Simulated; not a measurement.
# The cost of calculations on K3P

The system is a crystal of composition K3P. A relaxation of cell and atoms at the r²SCAN+rVV10 level (4 atoms, 6×6×2 k mesh) took 2.0 min, on 2 threads of an AMD EPYC 7R13 (Zen 3). Every run below took under five minutes.

Starting cell: 4 atoms, space group P4/mmm, edges of 3.982, 3.982 and 11.293 Å, angles of 90°, 90° and 89.9°, 44.77 Å³ per atom. Relaxation of cell and atoms, run with an electronic-structure code. Settings: plane waves to 500 eV with PAW; a 6×6×2 k mesh; no spin polarisation. r²SCAN+rVV10 took 2.0 min on 2 threads of an AMD EPYC 7R13 (Zen 3). Result: relaxed volume 44.77 Å³/atom, no gap.

Starting cell: 4 atoms, space group Cmmm, edges of 5.911, 5.911 and 3.436 Å, angles of 90°, 90° and 107.4°, 28.64 Å³ per atom. Relaxation of cell and atoms, computed with an electronic-structure code. Settings: plane waves to 420 eV with PAW; a 4×4×6 k mesh; no spin polarisation. PBE took 34 s on 1 thread of an Intel Xeon 6975P-C (Granite Rapids). Result: relaxed volume 33.78 Å³/atom, no gap.

The r²SCAN+rVV10 run was launched with `dft run input.yaml --threads 2 --pin off --max-ram 20275MiB --backend cpu --events-out ev --progress --plain --runs-dir out`.

Each time is the wall time of a single run on a shared host, where other jobs can slow it. The program was a development build of December 2026, and later builds may differ in speed. Results belong to these settings; their convergence is not shown here.
